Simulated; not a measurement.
# What r²SCAN and CCSD(T) cost for C4H6N2S2

C4H6N2S2 (SMILES CSc1nsc(C)n1) has 14 atoms, and is taken here as neutral and with spin multiplicity 1. A run at the CCSD(T)/def2-SVP level (150 basis functions) needed 26 s, on 4 threads of an Intel Xeon Platinum 8175M (Skylake). Every run below took under a minute.

Neighbour distances include: N–S 1.68 Å, C–S 1.76 to 1.82 Å, C–N 1.31 to 1.38 Å, C–C 1.49 Å. Single points, computed with an electronic-structure code. Each run used 4 threads of an Intel Xeon Platinum 8175M (Skylake).

| Method | Basis | Energy (hartree) | Correlation energy (hartree) | Wall time | Notes |
| --- | --- | --- | --- | --- | --- |
| MP2 | def2-TZVPP (354 functions) | −1060.43857 | −1.40614 | 13 s | 16 frozen orbitals |
| CCSD(T) | def2-SVP (150 functions) | −1059.68051 | −1.23462 | 26 s | 16 frozen orbitals |

No ratio is drawn from the two times, since the runs differ in settings.

Another geometry was used too. Neighbour distances include: N–S 1.64 Å, C–S 1.73 to 1.82 Å, C–N 1.29 to 1.35 Å, C–C 1.48 Å. Single point, run with an electronic-structure code. Settings: def2-SVP (150 functions); no search from other starts. r²SCAN-D4 took 1.9 s on 4 threads of an Intel Xeon Platinum 8175M (Skylake). Result: energy −1061.27633 hartree.

The CCSD(T)/def2-SVP run was launched with `dft run input.yaml --threads 4 --pin off --max-ram 7830MiB --events-out events.jsonl --progress --plain --runs-dir runs`.

Times are wall-clock times, each measured once on a host shared with other jobs, which makes it rough. The program was a development build of December 2026, and later builds may differ in speed. Unless noted, its times include a search for a lower state from other starts. The results hold for the settings shown, and need not be converged.
